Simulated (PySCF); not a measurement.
CH3F3OSi at 5 levels of theory: results, times and hardware

CH3F3OSi (SMILES O[SiH2]C(F)(F)F) has 9 atoms, and is taken here as neutral and with spin multiplicity 1. An NMR calculation at the B3LYP/pcSseg-2 level (265 basis functions) needed 53 s in PySCF, on 1 thread of an Arm Neoverse N1. Every run below took under five minutes.

Neighbour distances include: Si–O 1.66 Å, Si–C 1.93 Å, C–F 1.34 to 1.35 Å, Si–H 1.48 to 1.49 Å. NMR calculations, computed with PySCF 2.14.0 (with in-house routines). Settings: pcSseg-2 (265 functions); density fitting. Each run used 1 thread of an Arm Neoverse N1.

Method    Mean C shielding (ppm)  Mean H shielding (ppm)  HOMO–LUMO gap (eV)  Wall time
LDA       33.8                    26.81                   6.17                50 s
PBE       37.2                    27.46                   6.25                62 s
B3LYP     40.6                    27.74                   8.21                53 s
PBE0      47.5                    27.55                   8.69                55 s
mPW1PW91  46.8                    27.62                   8.75                52 s

With matching settings and hardware, PBE0 took about 0.89 times as long as PBE. A ratio under one can come from fewer iterations or a quieter host.

Each time is the wall time of a single run on a host shared with other jobs, which makes it rough. Results belong to these settings; their convergence is not shown here.
